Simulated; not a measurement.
# How long does RPA@PBE take for Cu12S?

Cu12S has 13 atoms, and is taken here as neutral and with spin multiplicity 1. A run at the RPA@PBE/def2-SVP level (390 basis functions) finished in 16 s, on one NVIDIA H100 GPU and 2 threads of an AMD EPYC 7R13 (Zen 3), building on an earlier run. Every run below took under a minute.

Neighbour distances: Cu–Cu 2.31 to 2.67 Å, Cu–S 2.22 to 2.29 Å. Single points, run with an electronic-structure code. Hardware for each run: one NVIDIA H100 GPU and 2 threads of an AMD EPYC 7R13 (Zen 3).

| Method | Basis | Energy (hartree) | Correlation energy (hartree) | HOMO–LUMO gap (eV) | Dipole (D) | Wall time | Notes |
| --- | --- | --- | --- | --- | --- | --- | --- |
| PBE-D4 | def2-SVP (390 functions) | −20078.99932 | – | 0.50 | – | 6.5 s | no search from other starts; started from an earlier run |
| r²SCAN-D4 | def2-TZVP (577 functions) | −20084.92055 | – | 0.60 | – | 9.0 s | no search from other starts; density fitting; started from an earlier run |
| B3LYP | def2-SVPD (435 functions) | −20082.56193 | – | – | 4.76 | 18 s | density fitting; also forces |
| PBE0-D4 | def2-SVP (390 functions) | −20078.96208 | – | 1.53 | – | 7.0 s | no search from other starts; started from an earlier run |
| MP2 | def2-SVP (390 functions) | −20066.24324 | −4.28311 | – | – | 13 s | 113 frozen orbitals; no search from other starts; started from an earlier run |
| RPA@PBE | def2-SVP (390 functions) | −20066.85563 | −5.42146 | – | – | 16 s | 113 frozen orbitals; no search from other starts; started from an earlier run |

No ratio to PBE-D4/def2-SVP is drawn for the higher levels, because of different settings or a start from an earlier run.

The RPA@PBE/def2-SVP run was launched with `dft run in.yaml --threads 2 --pin off --events-out ev --progress --plain --max-ram 32768MiB --backend cuda --devices 0, --max-vram 18GiB`.

Each time is the wall time of a single run on a host shared with other jobs, which makes it rough. Other jobs may have used the GPU too. The program was a development build of December 2026, and later builds may differ in speed. Unless noted, its times include a search for a lower state from other starts. The results hold for the settings shown, and need not be converged.
